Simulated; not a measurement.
How long does CCSD(T) take for CH3AlFI?

CH3AlFI (SMILES F[CH2][AlH][I]) has 7 atoms, and is taken here as neutral and with spin multiplicity 1. A run at the CCSD(T)/def2-TZVPP level (196 basis functions) needed 1.9 min, on 2 threads of an Arm Neoverse V2.

Neighbour distances include: Al–I 2.46 Å, Al–C 1.98 Å, C–F 1.39 Å, Al–H 1.58 Å. Single points, computed with an electronic-structure code. Settings: core potential. Each one ran with 2 threads of an Arm Neoverse V2.

Method     Basis                       Energy (hartree)  Correlation energy (hartree)  HOMO–LUMO gap (eV)  Dipole (D)  Wall time  Notes
LDA        def2-TZVPP (196 functions)  −677.51329        –                             3.94                –           1.2 s
BLYP-D4    def2-TZVPP (196 functions)  −679.92672        –                             4.04                –           2.1 s
B97M-V     def2-TZVPP (196 functions)  −679.88784        –                             4.56                –           10 s
r²SCAN-D4  def2-TZVPP (196 functions)  −680.02066        –                             4.63                2.05        5.5 s      also forces
BHLYP-D4   def2-TZVPP (196 functions)  −679.89752        –                             7.73                –           3.2 s
HSE06-D4   def2-TZVPP (196 functions)  −679.74127        –                             5.21                –           3.5 s
PBE0-D4    def2-TZVPP (196 functions)  −679.75544        –                             5.97                –           3.2 s
PBE-QIDH   def2-TZVPP (196 functions)  −679.49249        –                             –                   –           6.0 s      11 frozen orbitals
MP2        def2-QZVPP (356 functions)  −678.95910        −1.20179                      –                   –           15 s       11 frozen orbitals
RPA@PBE    def2-TZVPP (196 functions)  −679.11433        −1.41912                      –                   –           6.0 s      11 frozen orbitals
CCSD(T)    def2-TZVPP (196 functions)  −678.75239        −1.00939                      –                   –           1.9 min    11 frozen orbitals

With matching settings and hardware, PBE-QIDH/def2-TZVPP took about 4.8 times as long as LDA/def2-TZVPP, RPA@PBE/def2-TZVPP about 4.8 times and CCSD(T)/def2-TZVPP about 90 times. No ratio to LDA/def2-TZVPP is drawn for r²SCAN-D4/def2-TZVPP or MP2/def2-QZVPP, since the runs differ in settings.

The CCSD(T)/def2-TZVPP run was launched with:
    dft run in.yaml --threads 2 --pin off --events-out ev --progress --plain --max-ram 4352MiB

Times are wall-clock times, each measured once on a host shared with other jobs, which makes it rough. The times of the program are those of a development build of December 2026. Unless noted, its times include a search for a lower state from other starts. Results belong to these settings; their convergence is not shown here.
